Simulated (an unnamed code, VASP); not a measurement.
How long does r²SCAN take for ZrCu2Zn?

The system is a crystal of composition ZrCu2Zn. A relaxation of cell and atoms at the r²SCAN level (4 atoms, 14×14×14 k mesh) needed 2.8 min in the unnamed code, on 1 thread of an Intel Xeon Platinum 8375C (Ice Lake).

Starting cell: 4 atoms, space group Fm-3m, edges of 4.398 Å, angles of 60°, 15.04 Å³ per atom. Relaxation of cell and atoms, computed with the unnamed code. Settings: plane waves to 500 eV with PAW; a 14×14×14 k mesh; no spin polarisation. r²SCAN took 2.8 min on 1 thread of an Intel Xeon Platinum 8375C (Ice Lake). Result: relaxed volume 14.62 Å³/atom, no gap.

Another cell: 4 atoms, space group Fm-3m, edges of 4.370 Å, angles of 60°, 14.75 Å³ per atom. Single point, computed with VASP 6.6.1. Settings: plane waves to 600 eV with PAW (Cu, Zn, Zr_sv); a 10×10×10 k mesh; no spin polarisation; PBE. Result: no gap, pressure 2.8 GPa.

The r²SCAN run was launched with:
    dft run input.yaml --threads 1 --pin off --max-ram 2560MiB --backend cpu --events-out ev --progress --plain --runs-dir out

Times are wall-clock times, each measured once on a host shared with other jobs, which makes it rough. The times of the unnamed code are those of a development build of December 2026. The results hold for the settings shown, and need not be converged.
